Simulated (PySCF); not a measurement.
How long does TPSSh take for AlBH6?

AlBH6 has 8 atoms, and is taken here with a charge of +1 and with spin multiplicity 2. A run at the TPSSh-D3(BJ)/ma-def2-SVP level (70 basis functions) needed 5.9 s in PySCF, on 1 thread of an Arm Neoverse V2.

Neighbour distances: Al–B 1.92 Å, Al–H 1.66 to 1.85 Å, B–H 1.19 to 1.29 Å. Single points, run with PySCF 2.14.0 (with in-house routines). Settings: ma-def2-SVP (70 functions); unrestricted; density fitting. Each run used 1 thread of an Arm Neoverse V2.

Method        Energy (hartree)  Wall time  Notes
PBE-D3(BJ)    −270.19483        1.9 s
TPSSh-D3(BJ)  −270.43275        5.9 s      also fields on a grid

No ratio is drawn from the two times, since the runs differ in settings.

Each time is the wall time of a single run on a host shared with other jobs, which makes it rough. The results hold for the settings shown, and need not be converged.
